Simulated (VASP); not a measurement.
# The cost of calculations on MgZr

The system is a crystal of composition MgZr. A run at the r²SCAN level (2 atoms, 6×6×4 k mesh) took 1.7 min in VASP, with 1 MPI rank on an AMD EPYC 7R43 (Zen 3). Every run below took under five minutes.

Cell: 2 atoms, space group P-6m2, edges of 3.058, 3.058 and 5.532 Å, angles of 90°, 90° and 120°, 22.40 Å³ per atom. Single points with forces and stress, computed with VASP 6.6.1. Settings: no spin polarisation.

| Method | Basis | k mesh | Gap (eV) | Pressure (GPa) | Wall time | Hardware | Notes |
| --- | --- | --- | --- | --- | --- | --- | --- |
| PBE | PAW (Mg, Zr_sv), 520 eV | 9×9×4 | none | −0.2 | 17 s | 1 MPI rank, Intel Xeon Platinum 8488C (Sapphire Rapids) |  |
| PBEsol | PAW (Mg, Zr_sv), 520 eV | 21×21×10 | none | −2.2 | 3.3 min | 1 MPI rank, Intel Xeon Platinum 8375C (Ice Lake) |  |
| r²SCAN | PAW (Mg, Zr_sv), 520 eV | 6×6×4 | none | −0.5 | 1.7 min | 1 MPI rank, AMD EPYC 7R43 (Zen 3) |  |
| r²SCAN | PAW (Mg, Zr_sv), 660 eV | 8×8×4 | none | −0.4 | 81 s | 1 MPI rank, AMD EPYC 7R13 (Zen 3) | also fields on a grid |

No ratio to PBE is drawn for r²SCAN (6×6×4 mesh) or r²SCAN (8×8×4 mesh), since the runs differ in hardware and settings. The times of r²SCAN (6×6×4 mesh) and r²SCAN (8×8×4 mesh) include a first step with PBE, which took 14 s and 15 s.

Each step of the r²SCAN (6×6×4 mesh) run was launched with `mpirun -np 1 vasp_std > vasp.out`.

Each time is the wall time of a single run on a host shared with other jobs, which makes it rough. Results belong to these settings; their convergence is not shown here.
